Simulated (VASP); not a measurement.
# The cost of calculations on Ba2Si4

The system is a slab of composition Ba2Si4. A run at the r²SCAN level (6 atoms, 5×5×1 shifted k mesh) needed 5.4 min in VASP, with 1 MPI rank on an Intel Xeon. Every run below took under ten minutes.

Cell: 6 atoms, edges of 4.158, 4.136 and 18.633 Å, angles of 90°, 90° and 59.5°. Single point with forces and stress, run with VASP 6.6.1. Settings: plane waves to 440 eV with PAW (Ba_sv, Si); a 5×5×1 shifted k mesh; no spin polarisation. r²SCAN took 5.4 min with 1 MPI rank on an Intel Xeon. Result: no gap, largest force 4.814 eV/Å.

The forces show that the atoms are well away from equilibrium. The time of r²SCAN includes a first step with PBE, which took 70 s.

Another structure of this composition: 6 atoms, edges of 4.100, 4.992 and 22.918 Å, angles of 90°. Single point with forces, stress and fields on a grid, run with VASP 6.6.1. Settings: plane waves to 520 eV with PAW (Ba_sv, Si); a 7×6×1 k mesh; no spin polarisation. PBEsol took 4.4 min with 1 MPI rank on an Intel Xeon 6975P-C (Granite Rapids). Result: no gap, largest force 0.563 eV/Å.

The forces show that the atoms are well away from equilibrium.

Each step of the r²SCAN run was launched with `mpirun -np 1 vasp_std > vasp.out`.

Each time is the wall time of a single run on a shared host, where other jobs can slow it. Results belong to these settings; their convergence is not shown here.
